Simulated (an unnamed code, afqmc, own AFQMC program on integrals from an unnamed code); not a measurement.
# The cost of calculations on MoOCl

MoOCl has 3 atoms, and is taken here as neutral and with spin multiplicity 2. A run at the CCSDT(Q)/def2-SVP level (63 basis functions) took 82 s in the unnamed code, on one NVIDIA H100 GPU and 1 thread of an AMD EPYC 7R13 (Zen 3).

Neighbour distances: Mo–Cl 2.34 Å, Mo–O 1.67 Å. Single points, computed with the unnamed code. Settings: def2-SVP (63 functions); core potential.

| Method | Energy (hartree) | Correlation energy (hartree) | Wall time | Hardware | Notes |
| --- | --- | --- | --- | --- | --- |
| PBE | −603.19737 | – | 10 s | 1 thread, AMD EPYC 7R13 (Zen 3) | unrestricted |
| r²SCAN | −603.40282 | – | 8.0 s | 1 thread, AMD EPYC 7R13 (Zen 3) | unrestricted |
| HF | −601.69920 | – | 8.0 s | 1 thread, AMD EPYC 7R13 (Zen 3) | unrestricted |
| B3LYP | −603.46296 | – | 4.0 s | 1 thread, AMD EPYC 7R13 (Zen 3) | unrestricted |
| PBE0 | −603.18135 | – | 3.8 s | 1 thread, AMD EPYC 7R13 (Zen 3) | unrestricted |
| ωB97M-V | −603.28924 | – | 40 s | 1 thread, AMD EPYC 7R13 (Zen 3) | unrestricted |
| B2PLYP | −603.03572 | – | 17 s | 1 thread, AMD EPYC 7R13 (Zen 3) | 10 frozen orbitals; unrestricted |
| RPA@PBE | −602.36796 | −0.72408 | 12 s | 1 thread, AMD EPYC 7R13 (Zen 3) | 10 frozen orbitals; unrestricted |
| CCSD(T) | −602.18327 | −0.49849 | 28 s | 1 thread, AMD EPYC 7R13 (Zen 3) | 10 frozen orbitals; restricted open-shell |
| CCSDT(Q) | −602.18496 | −0.50017 | 82 s | 1 × NVIDIA H100 + 1 thread, AMD EPYC 7R13 (Zen 3) | 10 frozen orbitals; restricted open-shell |

No ratio to PBE is drawn for the higher levels, because of different hardware or settings or searches for a lower state. ⟨S²⟩ of the unrestricted determinant reaches 1.66, against 0.75 for a pure spin state. CCSDT(Q) lies 1.69 millihartree below CCSD(T).

The geometry is the same as above. Single point, run with afqmc (an in-house AFQMC program). Settings: def2-TZVP (108 functions); restricted open-shell; 19 correlated electrons; integrals made beforehand. AFQMC/CISD (phaseless, with the CISD trial state; statistical error 0.69 millihartree) result: energy −602.58808 hartree.

The CCSDT(Q)/def2-SVP run was launched with `dft run in.yaml --threads 1 --pin off --events-out ev --progress --plain --max-ram 24576MiB --backend cuda --devices 0, --max-vram 18GiB`.

Times are wall-clock times, each measured once on a host shared with other jobs, which makes it rough. Other jobs may have used the GPU too. The times of the unnamed code are those of a development build of December 2026. Unless noted, its times include a search for a lower state from other starts. The results hold for the settings shown, and need not be converged.
